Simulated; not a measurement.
# The cost of calculations on C4H5FO3S

C4H5FO3S (SMILES CS(=O)OC(F)C=C=O) has 14 atoms, and is taken here as neutral and with spin multiplicity 1. A run at the r²SCAN-D4/def2-SVP level (155 basis functions) needed 2.2 s, on 4 threads of an Arm Neoverse V1.

Neighbour distances include: S–O 1.45 to 1.72 Å, C–S 1.84 Å, C–F 1.40 Å, C–O 1.16 to 1.36 Å. Single points, run with an electronic-structure code. Hardware for each run: 4 threads of an Arm Neoverse V1.

| Method | Basis | Energy (hartree) | Wall time | Notes |
| --- | --- | --- | --- | --- |
| r²SCAN-D4 | def2-SVP (155 functions) | −878.29494 | 2.2 s | no search from other starts |
| HF | STO-3G (54 functions) | −865.01410 | 0.28 s |  |

No ratio is drawn from the two times, since the runs differ in settings.

The r²SCAN-D4/def2-SVP run was launched with `dft run input.yaml --threads 4 --pin off --max-ram 7830MiB --events-out events.jsonl --progress --plain --runs-dir runs`.

Each time is the wall time of a single run on a host shared with other jobs, which makes it rough. The times of the program are those of a development build of December 2026. Unless noted, its times include a search for a lower state from other starts. The results hold for the settings shown, and need not be converged.
